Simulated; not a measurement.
What PBE and CCSD(T) cost for C2H4Si2

C2H4Si2 has 8 atoms, and is taken here as neutral and with spin multiplicity 1. A run at the CCSD(T)/def2-TZVPP level (202 basis functions) finished in 54 s, on 2 threads of an Arm Neoverse V2. Every run below took under a minute.

Neighbour distances: Si–Si 2.47 Å, Si–C 1.74 to 2.00 Å, Si–H 1.50 Å, C–H 1.08 to 1.09 Å. Single points, computed with an electronic-structure code. Settings: def2-TZVPP (202 functions). Each run used 2 threads of an Arm Neoverse V2.

Method     Energy (hartree)  Correlation energy (hartree)  HOMO–LUMO gap (eV)  Wall time  Notes
PBE-D4     −657.17959        –                             –                   2.6 s
r²SCAN-D4  −657.47180        –                             –                   5.5 s
B3LYP-D4   −657.62417        –                             –                   3.2 s
PBE0-D4    −657.23746        –                             4.21                3.6 s
ωB97M-V    −657.49594        –                             –                   11 s
CCSD(T)    −656.50044        −0.61762                      –                   54 s       12 frozen orbitals

With matching settings and hardware, r²SCAN-D4 took about 2.1 times as long as PBE-D4, ωB97M-V about 4.2 times and CCSD(T) about 21 times.

The CCSD(T) run was launched with:
    dft run in.yaml --threads 2 --pin off --events-out ev --progress --plain --max-ram 4352MiB

Each time is the wall time of a single run on a shared host, where other jobs can slow it. The program was a development build of December 2026, and later builds may differ in speed. Unless noted, its times include a search for a lower state from other starts. The results hold for the settings shown, and need not be converged.
